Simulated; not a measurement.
# C4H5BO3: results and run times by method

C4H5BO3 (SMILES O=C1C=CB(O)OC1) has 13 atoms, and is taken here as neutral and with spin multiplicity 1. A run at the CCSD(T)/def2-SVP level (137 basis functions) took 33 s, on 4 threads of an Arm Neoverse V1. Every run below took under a minute.

Neighbour distances include: C–O 1.22 to 1.41 Å, B–O 1.36 Å, C–C 1.35 to 1.53 Å, B–C 1.57 Å. Single points, computed with an electronic-structure code. Each one ran with 4 threads of an Arm Neoverse V1.

| Method | Basis | Energy (hartree) | Correlation energy (hartree) | Wall time | Notes |
| --- | --- | --- | --- | --- | --- |
| MP2 | def2-TZVPP (318 functions) | −405.32990 | −1.40943 | 9.3 s | 8 frozen orbitals |
| CCSD(T) | def2-SVP (137 functions) | −404.66543 | −1.21700 | 33 s | 8 frozen orbitals |

No cost ratio is given, since the runs differ in settings.

Another geometry was used too. Neighbour distances include: C–O 1.21 to 1.40 Å, B–O 1.35 to 1.36 Å, C–C 1.34 to 1.52 Å, B–C 1.57 Å. Single point, computed with an electronic-structure code. Settings: def2-SVP (137 functions); no search from other starts. r²SCAN-D4 took 1.6 s on 4 threads of an Arm Neoverse V1. Result: energy −405.52711 hartree.

The CCSD(T)/def2-SVP run was launched with `dft run input.yaml --threads 4 --pin off --max-ram 7830MiB --events-out events.jsonl --progress --plain --runs-dir runs`.

Each time is the wall time of a single run on a shared host, where other jobs can slow it. The program was a development build of December 2026, and later builds may differ in speed. Unless noted, its times include a search for a lower state from other starts. Results belong to these settings; their convergence is not shown here.
